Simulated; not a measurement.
# Ge2Cl4 at 11 levels of theory: results, times and hardware

Ge2Cl4 has 6 atoms, and is taken here as neutral and with spin multiplicity 1. A run at the CCSD(T)/def2-SVP level (136 basis functions) finished in 15 s, on 4 threads of an Arm Neoverse V2, building on an earlier run. Every run below took under a minute.

Neighbour distances: Ge–Cl 2.21 to 2.52 Å. Single points, run with an electronic-structure code. Settings: no search from other starts. Each one ran with 4 threads of an Arm Neoverse V2.

| Method | Basis | Energy (hartree) | Correlation energy (hartree) | HOMO–LUMO gap (eV) | Dipole (D) | Wall time | Notes |
| --- | --- | --- | --- | --- | --- | --- | --- |
| PBE-D4 | def2-TZVP (244 functions) | −5993.71290 | – | 3.82 | – | 2.8 s | started from an earlier run |
| B97M-V | def2-TZVP (244 functions) | −5993.80490 | – | 4.29 | – | 10 s | started from an earlier run |
| r²SCAN-D4 | def2-TZVP (244 functions) | −5994.92872 | – | 4.20 | 1.16 | 7.5 s | started from an earlier run; also forces |
| HF | 6-31G (106 functions) | −5988.08448 | – | 10.85 | – | 0.95 s |  |
| B3LYP-D4 | 6-31G (106 functions) | −5994.33449 | – | 5.13 | – | 1.8 s |  |
| BHLYP-D4 | def2-TZVP (244 functions) | −5995.03973 | – | 7.42 | – | 7.0 s | started from an earlier run |
| PBE0-D4 | def2-TZVP (244 functions) | −5993.94769 | – | 5.62 | – | 7.5 s | started from an earlier run |
| B2PLYP | def2-TZVP (244 functions) | −5993.80613 | – | – | – | 9.0 s | 38 frozen orbitals; started from an earlier run |
| MP2 | def2-TZVP (244 functions) | −5990.17495 | −1.20814 | – | – | 6.0 s | 38 frozen orbitals; started from an earlier run |
| RPA@PBE | def2-TZVP (244 functions) | −5990.77488 | −1.91510 | – | – | 6.0 s | 38 frozen orbitals; started from an earlier run |
| CCSD(T) | def2-SVP (136 functions) | −5988.82314 | −1.01508 | – | – | 15 s | 38 frozen orbitals; started from an earlier run |

No ratio to PBE-D4/def2-TZVP is drawn for the higher levels, because of different settings or a start from an earlier run.

The CCSD(T)/def2-SVP run was launched with `dft run in.yaml --threads 4 --pin off --events-out ev --progress --plain --max-ram 4787MiB`.

Times are wall-clock times, each measured once on a host shared with other jobs, which makes it rough. The times of the program are those of a development build of December 2026. Results belong to these settings; their convergence is not shown here.
